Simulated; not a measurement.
# Timings for TaNiTe5: LDA, r²SCAN and more

The system is a crystal of composition TaNiTe5. A relaxation of cell and atoms at the r²SCAN-D3(BJ) level (14 atoms, 10×10×4 k mesh) took 20 min, on 8 threads of an Arm Neoverse V1.

Starting cell: 14 atoms, space group Cmcm, edges of 7.191, 7.191 and 15.126 Å, angles of 90°, 90° and 150.1°, 27.83 Å³ per atom. Relaxations of cell and atoms, run with an electronic-structure code. Settings: a 10×10×4 k mesh; no spin polarisation. Hardware for each run: 8 threads of an Arm Neoverse V1.

| Method | Basis | Relaxed volume (Å³/atom) | Gap (eV) | Wall time | Notes |
| --- | --- | --- | --- | --- | --- |
| LDA | PAW, 420 eV | 25.02 | none | 11 min | also fields on a grid |
| PBEsol | PAW, 420 eV | 25.79 | none | 9.0 min |  |
| r²SCAN-D3(BJ) | PAW, 500 eV | 26.48 | none | 20 min | also fields on a grid |

No ratio to LDA is drawn for r²SCAN-D3(BJ), since the runs differ in settings.

The r²SCAN-D3(BJ) run was launched with `dft run input.yaml --threads 8 --pin off --max-ram 22528MiB --backend cpu --events-out ev --progress --plain --runs-dir out`.

Times are wall-clock times, each measured once on a host shared with other jobs, which makes it rough. The times of the program are those of a development build of December 2026. The results hold for the settings shown, and need not be converged.
